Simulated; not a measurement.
# How long does r²SCAN take for C2H7AlB?

C2H7AlB (SMILES C[CH][BH][AlH2]) has 11 atoms, and is taken here as neutral and with spin multiplicity 2. A run at the r²SCAN-D4/def2-SVP level (95 basis functions) needed 4.5 s, on 2 threads of an Intel Xeon Platinum 8488C (Sapphire Rapids).

Neighbour distances include: Al–B 2.08 Å, C–C 1.50 Å, B–C 1.45 Å, Al–H 1.57 Å. Single points, computed with an electronic-structure code. Settings: unrestricted. Hardware for each run: 2 threads of an Intel Xeon Platinum 8488C (Sapphire Rapids).
- r²SCAN-D4 (def2-SVP, 95 functions; no search from other starts): 4.5 s; energy −347.34557 hartree
- HF (STO-3G, 31 functions): 0.24 s; energy −342.17814 hartree

No cost ratio is given, since the runs differ in settings.

The r²SCAN-D4/def2-SVP run was launched with `dft run input.yaml --threads 2 --pin off --max-ram 4350MiB --events-out events.jsonl --progress --plain --runs-dir runs`.

Each time is the wall time of a single run on a host shared with other jobs, which makes it rough. The times of the program are those of a development build of December 2026. Unless noted, its times include a search for a lower state from other starts. Results belong to these settings; their convergence is not shown here.
